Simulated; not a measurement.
# How long does PBE0 take for C9O9Ru3Te2?

C9O9Ru3Te2 has 23 atoms, and is taken here as neutral and with spin multiplicity 3, which need not be its ground state. A run at the PBE0-D4/def2-TZVP level (778 basis functions) needed 29 s, on one NVIDIA H100 GPU and 2 threads of an AMD EPYC 7R13 (Zen 3). Every run below took under a minute.

Neighbour distances: Ru–Te 2.71 to 2.75 Å, Ru–Ru 2.90 to 2.91 Å, Ru–C 1.87 to 1.91 Å, C–O 1.16 Å. Single points, run with an electronic-structure code. Settings: def2-TZVP (778 functions); unrestricted; no search from other starts; density fitting; core potential. Hardware for each run: one NVIDIA H100 GPU and 2 threads of an AMD EPYC 7R13 (Zen 3).
- PBE-D4 (started from an earlier run): 15 s; energy −1840.78268 hartree
- r²SCAN-D4 (started from an earlier run): 16 s; energy −1841.55598 hartree
- PBE0-D4: 29 s; energy −1840.54909 hartree

No ratio to PBE-D4 is drawn for r²SCAN-D4 or PBE0-D4, because of different settings or a start from an earlier run.

The PBE0-D4 run was launched with `dft run in.yaml --threads 2 --pin off --events-out ev --progress --plain --max-ram 32768MiB --backend cuda --devices 0, --max-vram 18GiB`.

Each time is the wall time of a single run on a host shared with other jobs, which makes it rough. Other jobs may have used the GPU too. The program was a development build of December 2026, and later builds may differ in speed. The results hold for the settings shown, and need not be converged.
